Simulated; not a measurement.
# How long does r²SCAN take for Nd3WBO9?

The system is a periodic cell of composition Nd3WBO9. A run at the r²SCAN level (28 atoms, 3×3×5 k mesh) needed 13 min, on 4 threads of an Intel Xeon Platinum 8559C (Emerald Rapids).

Cell: 28 atoms, space group P6_3, edges of 8.799, 8.799 and 5.593 Å, angles of 90°, 90° and 120°, 13.39 Å³ per atom. Single points with forces, stress, populations and field gradients, computed with an electronic-structure code. Settings: a 3×3×5 k mesh; spin-polarised. Hardware for each run: 4 threads of an Intel Xeon Platinum 8559C (Emerald Rapids).

| Method | Basis | Gap (eV) | Pressure (GPa) | Net moment (μB) | Wall time |
| --- | --- | --- | --- | --- | --- |
| LDA | PAW, 420 eV | 0.21 | −11.8 | 18.00 | 95 s |
| PBE | PAW, 420 eV | 0.82 | −1.7 | 0.00 | 6.9 min |
| r²SCAN | PAW, 500 eV | 2.15 | −5.2 | 18.00 | 13 min |

No ratio to PBE is drawn for r²SCAN, since the runs differ in settings.

The r²SCAN run was launched with `dft run input.yaml --threads 4 --pin off --max-ram 10240MiB --backend cpu --events-out ev --progress --plain --runs-dir out`.

Each time is the wall time of a single run on a host shared with other jobs, which makes it rough. The program was a development build of December 2026, and later builds may differ in speed. With spin, its times can include a search for a lower state. Gaps are read on the k mesh, which can miss the band edges. Some runs may not have reached the lowest state. The results hold for the settings shown, and need not be converged.
